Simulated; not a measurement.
# BSiHSO at 6 levels of theory: results, times and hardware

BSiHSO has 5 atoms, and is taken here as neutral and with spin multiplicity 1. A run at the CCSD(T)/def2-TZVPP level (160 basis functions) needed 24 s, on 2 threads of an Intel Xeon at 2.7 GHz. Every run below took under a minute.

Neighbour distances include: Si–S 2.63 Å, S–O 1.69 Å, Si–O 1.71 Å, B–S 1.74 Å. Single points, computed with an electronic-structure code. Settings: def2-TZVPP (160 functions). Each run used 2 threads of an Intel Xeon at 2.7 GHz.

| Method | Energy (hartree) | Correlation energy (hartree) | HOMO–LUMO gap (eV) | Wall time | Notes |
| --- | --- | --- | --- | --- | --- |
| PBE-D4 | −787.94977 | – | – | 2.1 s |  |
| r²SCAN-D4 | −788.26437 | – | – | 4.0 s |  |
| B3LYP-D4 | −788.42224 | – | – | 2.4 s |  |
| PBE0-D4 | −788.00297 | – | 2.94 | 3.6 s |  |
| ωB97M-V | −788.31332 | – | – | 9.5 s |  |
| CCSD(T) | −787.25908 | −0.65514 | – | 24 s | 12 frozen orbitals |

With matching settings and hardware, r²SCAN-D4 took about 1.9 times as long as PBE-D4, ωB97M-V about 4.5 times and CCSD(T) about 11 times.

The CCSD(T) run was launched with `dft run in.yaml --threads 2 --pin off --events-out ev --progress --plain --max-ram 4352MiB`.

Each time is the wall time of a single run on a host shared with other jobs, which makes it rough. The times of the program are those of a development build of December 2026. Unless noted, its times include a search for a lower state from other starts. The results hold for the settings shown, and need not be converged.
